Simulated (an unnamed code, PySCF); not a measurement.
# C7H12 at 13 levels of theory: results, times and hardware

C7H12 (SMILES CCC#CCCC) has 19 atoms, and is taken here as neutral and with spin multiplicity 1. A run at the CCSD(T)/def2-TZVPP level (385 basis functions) took 13 s in the unnamed code, on one NVIDIA H100 GPU and 2 threads of an AMD EPYC 7R13 (Zen 3).

Neighbour distances: C–C 1.20 to 1.53 Å, C–H 1.09 to 1.10 Å. Single points, run with the unnamed code. Hardware for each run: one NVIDIA H100 GPU and 2 threads of an AMD EPYC 7R13 (Zen 3).

| Method | Basis | Energy (hartree) | Correlation energy (hartree) | HOMO–LUMO gap (eV) | Dipole (D) | Wall time | Notes |
| --- | --- | --- | --- | --- | --- | --- | --- |
| LDA | def2-TZVPP (385 functions) | −271.41545 | – | 6.01 | – | 3.4 s |  |
| revPBE-D4 | def2-TZVPP (385 functions) | −273.97550 | – | 6.07 | – | 6.0 s |  |
| B97M-V | def2-TZVPP (385 functions) | −274.02636 | – | 6.51 | – | 9.0 s |  |
| r²SCAN-D4 | def2-TZVPP (385 functions) | −273.84335 | – | 6.71 | 0.19 | 6.5 s | also forces |
| HSE06-D4 | def2-TZVPP (385 functions) | −273.66619 | – | 7.36 | – | 3.7 s |  |
| PBE0-D4 | def2-TZVPP (385 functions) | −273.68428 | – | 8.13 | – | 4.6 s |  |
| r²SCAN0-D4 | def2-TZVPP (385 functions) | −273.82133 | – | 8.61 | – | 4.1 s |  |
| PBE-QIDH | def2-TZVPP (385 functions) | −273.63502 | – | – | – | 3.7 s | 7 frozen orbitals |
| MP2 | def2-QZVPP (759 functions) | −273.37571 | −1.24847 | – | – | 9.0 s | 7 frozen orbitals |
| RPA@PBE | def2-TZVPP (385 functions) | −274.00431 | −1.95204 | – | – | 7.5 s | 7 frozen orbitals |
| CCSD(T) | def2-TZVPP (385 functions) | −273.40477 | −1.28980 | – | – | 13 s | 7 frozen orbitals |

No ratio to LDA/def2-TZVPP is drawn for the higher levels, because of different settings or a GPU on a shared host.

Another geometry was used too. Neighbour distances: C–C 1.21 to 1.53 Å, C–H 1.10 Å. NMR calculations, run with PySCF 2.14.0 (with in-house routines). Settings: pcSseg-1 (179 functions); density fitting. Each run used 1 thread of an Intel Xeon at 2.7 GHz.

| Method | Mean C shielding (ppm) | Mean H shielding (ppm) | HOMO–LUMO gap (eV) | Notes |
| --- | --- | --- | --- | --- |
| PBE | 140.9 | 29.75 | 6.11 |  |
| PBE0 | 146.1 | 29.80 | 8.40 | continuum solvent, chloroform |

The CCSD(T)/def2-TZVPP run was launched with `dft run in.yaml --threads 2 --pin off --events-out ev --progress --plain --max-ram 32768MiB --backend cuda --devices 0, --max-vram 18GiB`.

Each time is the wall time of a single run on a host shared with other jobs, which makes it rough. Other jobs may have used the GPU too. The times of the unnamed code are those of a development build of December 2026. Unless noted, its times include a search for a lower state from other starts. The results hold for the settings shown, and need not be converged.
